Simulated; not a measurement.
LiAu4Se4O12Cl4 at 2 levels of theory: results, times and hardware

The system is a periodic cell of composition LiAu4Se4O12Cl4. A run at the r²SCAN level (25 atoms, 8×4×3 k mesh) finished in 20 min, on 2 threads of an Arm Neoverse N1.

Cell: 25 atoms, space group P1, edges of 4.485, 10.134 and 11.001 Å, angles of 99.1°, 90.4° and 93.7°, 19.70 Å³ per atom. Single points with forces, stress, populations and field gradients, run with an electronic-structure code. Settings: no spin polarisation. Hardware for each run: 2 threads of an Arm Neoverse N1.

Method  Basis        k mesh  Gap (eV)  Pressure (GPa)  Largest force (eV/Å)  Wall time
PBE     PAW, 420 eV  7×3×3   none      −0.9            0.246                 7.2 min
r²SCAN  PAW, 500 eV  8×4×3   none      −4.2            1.087                 20 min

No cost ratio is given, since the runs differ in settings.

The r²SCAN run was launched with:
    dft run input.yaml --threads 2 --pin off --max-ram 5120MiB --backend cpu --events-out ev --progress --plain --runs-dir out

Each time is the wall time of a single run on a host shared with other jobs, which makes it rough. The times of the program are those of a development build of December 2026. Results belong to these settings; their convergence is not shown here.
